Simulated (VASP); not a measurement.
MgSe: results and run times by method

The system is a periodic cell of composition MgSe. A run at the r²SCAN level (4 atoms, 7×5×7 k mesh) finished in 9.2 min in VASP, with 1 MPI rank on an AMD EPYC 7R13 (Zen 3). Every run below took under ten minutes.

Cell: 4 atoms, edges of 4.187, 5.921 and 4.206 Å, angles of 90°, 26.06 Å³ per atom. Single points with forces, stress and bands on a path, computed with VASP 6.6.1. Settings: plane waves to 520 eV with PAW (Mg, Se); a 7×5×7 k mesh; no spin polarisation. Hardware for each run: 1 MPI rank on an AMD EPYC 7R13 (Zen 3).

Method  Gap (eV)  Pressure (GPa)  Largest force (eV/Å)  Wall time
PBEsol  2.53      0.2             0.006                 3.0 min
r²SCAN  3.35      0.2             0.005                 9.2 min

No cost ratio is given, since the runs differ in settings. The gap is 0.82 eV wider with r²SCAN than with PBEsol.

The r²SCAN run was launched with:
    mpirun -np 1 vasp_std > vasp.out

Times are wall-clock times, each measured once on a host shared with other jobs, which makes it rough. Gaps are read on the k mesh, which can miss the band edges. Results belong to these settings; their convergence is not shown here.
